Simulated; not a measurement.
# What PBE and PBE0 cost for MoOBr3

MoOBr3 has 5 atoms, and is taken here with a charge of +1 and with spin multiplicity 1. A run at the PBE0-D4/def2-TZVP level (215 basis functions) finished in 7.0 s, on 4 threads of an Arm Neoverse V1. Every run below took under a minute.

Neighbour distances: Mo–Br 2.42 Å, Mo–O 1.67 Å. Single points, computed with an electronic-structure code. Settings: def2-TZVP (215 functions); core potential. Hardware for each run: 4 threads of an Arm Neoverse V1.
- PBE-D4 (no search from other starts; started from an earlier run): 3.3 s; energy −7864.66136 hartree, HOMO–LUMO gap 2.08 eV
- HF (also forces): 17 s; energy −7859.46473 hartree
- PBE0-D4 (no search from other starts): 7.0 s; energy −7864.83281 hartree, HOMO–LUMO gap 3.65 eV

No ratio to PBE-D4 is drawn for PBE0-D4, since the runs differ in settings.

The PBE0-D4 run was launched with `dft run in.yaml --threads 4 --pin off --events-out ev --progress --plain --max-ram 4787MiB`.

Times are wall-clock times, each measured once on a shared host, where other jobs can slow it. The program was a development build of December 2026, and later builds may differ in speed. Unless noted, its times include a search for a lower state from other starts. The results hold for the settings shown, and need not be converged.
